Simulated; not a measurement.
Timings for Na2Si2O5: PBE, r²SCAN and more

The system is a periodic cell of composition Na2Si2O5. A run at the r²SCAN level (36 atoms, 4×4×4 k mesh) took 4.2 min, on 1 thread of an Arm Neoverse V1.

Cell: 36 atoms, space group I4_1/a, edges of 9.127 Å, angles of 98.9°, 98.9° and 133.7°, 14.04 Å³ per atom. Single points with forces, stress, populations and field gradients, computed with an electronic-structure code. Settings: a 4×4×4 k mesh; no spin polarisation. Each one ran with 1 thread of an Arm Neoverse V1.

Method  Basis        Gap (eV)  Pressure (GPa)  Largest force (eV/Å)  Wall time
LDA     PAW, 420 eV  3.96      −0.8            0.453                 2.3 min
PBE     PAW, 550 eV  4.19      5.2             0.007                 3.3 min
r²SCAN  PAW, 500 eV  4.77      1.3             0.517                 4.2 min

No ratio to PBE is drawn for r²SCAN, since the runs differ in settings.

The r²SCAN run was launched with:
    dft run input.yaml --threads 1 --pin off --max-ram 3072MiB --backend cpu --events-out ev --progress --plain --runs-dir out

Each time is the wall time of a single run on a host shared with other jobs, which makes it rough. The program was a development build of December 2026, and later builds may differ in speed. Gaps are read on the k mesh, which can miss the band edges. The results hold for the settings shown, and need not be converged.
